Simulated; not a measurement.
Timings for C72H38: PBE, MP2 and more

C72H38 (SMILES C#Cc1ccc(C#Cc2ccc(C#Cc3ccc(C#Cc4ccc(C#Cc5ccc(C#Cc6ccc(C#Cc7ccc(C#Cc8ccc(C#Cc9ccccc9)cc8)cc7)cc6)cc5)cc4)cc3)cc2)cc1) has 110 atoms, and is taken here as neutral and with spin multiplicity 1. A run at the MP2/def2-SVP level (1198 basis functions) finished in 53 s, on one NVIDIA H100 GPU and 11 threads of an AMD EPYC 7R13 (Zen 3), building on an earlier run.

Neighbour distances: C–C 1.23 to 1.43 Å, C–H 1.08 to 1.10 Å. Single points, run with an electronic-structure code. Settings: no search from other starts. Each one ran with one NVIDIA H100 GPU and 11 threads of an AMD EPYC 7R13 (Zen 3).

Method     Basis                       Energy (hartree)  Correlation energy (hartree)  HOMO–LUMO gap (eV)  Wall time  Notes
PBE-D4     def2-TZVP (2460 functions)  −2763.68609       –                             1.70                12 s       density fitting; started from an earlier run
r²SCAN-D4  def2-SVP (1198 functions)   −2762.53331       –                             1.87                9.5 s      density fitting; started from an earlier run
HF         STO-3G (398 functions)      −2714.49990       –                             8.70                3.5 s
PBE0-D4    def2-TZVP (2460 functions)  −2763.82820       –                             2.99                18 s       density fitting; started from an earlier run
MP2        def2-SVP (1198 functions)   −2755.34621       −9.19196                      –                   53 s       72 frozen orbitals; started from an earlier run

No ratio to PBE-D4/def2-TZVP is drawn for r²SCAN-D4/def2-SVP, PBE0-D4/def2-TZVP or MP2/def2-SVP, because of different settings or a start from an earlier run.

The MP2/def2-SVP run was launched with:
    dft run in.yaml --threads 11 --pin off --events-out ev --progress --plain --max-ram 110592MiB --backend cuda --devices 0, --max-vram 75GiB

Times are wall-clock times, each measured once on a shared host, where other jobs can slow it. The times of the program are those of a development build of December 2026. The results hold for the settings shown, and need not be converged.
